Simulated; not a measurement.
C2H4O2S at 11 levels of theory: results, times and hardware

C2H4O2S (SMILES O=COCS) has 9 atoms, and is taken here as neutral and with spin multiplicity 1. A run at the CCSD(T)/def2-TZVPP level (222 basis functions) finished in 2.9 min, on 2 threads of an Arm Neoverse V1. Every run below took under five minutes.

Neighbour distances: C–S 1.78 Å, C–O 1.20 to 1.43 Å, S–H 1.34 Å, C–H 1.09 to 1.10 Å. Single points, run with an electronic-structure code. Hardware for each run: 2 threads of an Arm Neoverse V1.

Method        Basis                       Energy (hartree)  Correlation energy (hartree)  HOMO–LUMO gap (eV)  Dipole (D)  Wall time  Notes
LDA           def2-TZVPP (222 functions)  −624.20372        –                             4.74                –           1.7 s
revPBE-D4     def2-TZVPP (222 functions)  −627.24409        –                             4.95                –           2.9 s
B97M-V        def2-TZVPP (222 functions)  −627.21505        –                             5.63                –           14 s
r²SCAN-D4     def2-TZVPP (222 functions)  −627.21779        –                             5.43                1.49        7.0 s      also forces
CAM-B3LYP-D4  def2-TZVPP (222 functions)  −627.28895        –                             9.91                –           4.5 s
HSE06-D4      def2-TZVPP (222 functions)  −626.95663        –                             6.55                –           4.3 s
PBE0-D4       def2-TZVPP (222 functions)  −626.97532        –                             7.35                –           4.0 s
B2PLYP        def2-TZVPP (222 functions)  −627.07049        –                             –                   –           7.5 s      9 frozen orbitals
MP2           def2-QZVPP (418 functions)  −626.48673        −1.03961                      –                   –           31 s       9 frozen orbitals
RPA@PBE       def2-TZVPP (222 functions)  −626.89303        −1.53265                      –                   –           7.5 s      9 frozen orbitals
CCSD(T)       def2-TZVPP (222 functions)  −626.46354        −1.03820                      –                   –           2.9 min    9 frozen orbitals

On like hardware and at like settings, B2PLYP/def2-TZVPP took about 4.4 times as long as LDA/def2-TZVPP, RPA@PBE/def2-TZVPP about 4.4 times and CCSD(T)/def2-TZVPP about 100 times. No ratio to LDA/def2-TZVPP is drawn for r²SCAN-D4/def2-TZVPP or MP2/def2-QZVPP, since the runs differ in settings.

The CCSD(T)/def2-TZVPP run was launched with:
    dft run in.yaml --threads 2 --pin off --events-out ev --progress --plain --max-ram 4352MiB

Each time is the wall time of a single run on a host shared with other jobs, which makes it rough. The times of the program are those of a development build of December 2026. Unless noted, its times include a search for a lower state from other starts. The results hold for the settings shown, and need not be converged.
